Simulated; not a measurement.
# Timings for GeSiH4F: PBE, CCSD(T) and more

GeSiH4F has 7 atoms, and is taken here with a charge of +1 and with spin multiplicity 1. A run at the CCSD(T)/def2-TZVPP level (177 basis functions) finished in 43 s, on 2 threads of an Intel Xeon Platinum 8259CL (Cascade Lake).

Neighbour distances: Ge–Si 2.47 Å, Si–F 1.58 Å, Ge–H 1.53 Å, Si–H 1.47 Å. Single points, computed with an electronic-structure code. Settings: def2-TZVPP (177 functions). Each run used 2 threads of an Intel Xeon Platinum 8259CL (Cascade Lake).

| Method | Energy (hartree) | Correlation energy (hartree) | HOMO–LUMO gap (eV) | Wall time | Notes |
| --- | --- | --- | --- | --- | --- |
| PBE-D4 | −2467.96440 | – | – | 2.0 s |  |
| r²SCAN-D4 | −2468.44781 | – | – | 3.3 s |  |
| B3LYP-D4 | −2468.60874 | – | – | 2.9 s |  |
| PBE0-D4 | −2468.04887 | – | 4.90 | 2.7 s |  |
| ωB97M-V | −2468.35832 | – | – | 8.5 s |  |
| CCSD(T) | −2466.53337 | −0.64062 | – | 43 s | 15 frozen orbitals |

At the same numerical settings on the same kind of machine, r²SCAN-D4 took about 1.7 times as long as PBE-D4, ωB97M-V about 4.3 times and CCSD(T) about 22 times.

The CCSD(T) run was launched with `dft run in.yaml --threads 2 --pin off --events-out ev --progress --plain --max-ram 4352MiB`.

Times are wall-clock times, each measured once on a host shared with other jobs, which makes it rough. The times of the program are those of a development build of December 2026. Unless noted, its times include a search for a lower state from other starts. Results belong to these settings; their convergence is not shown here.
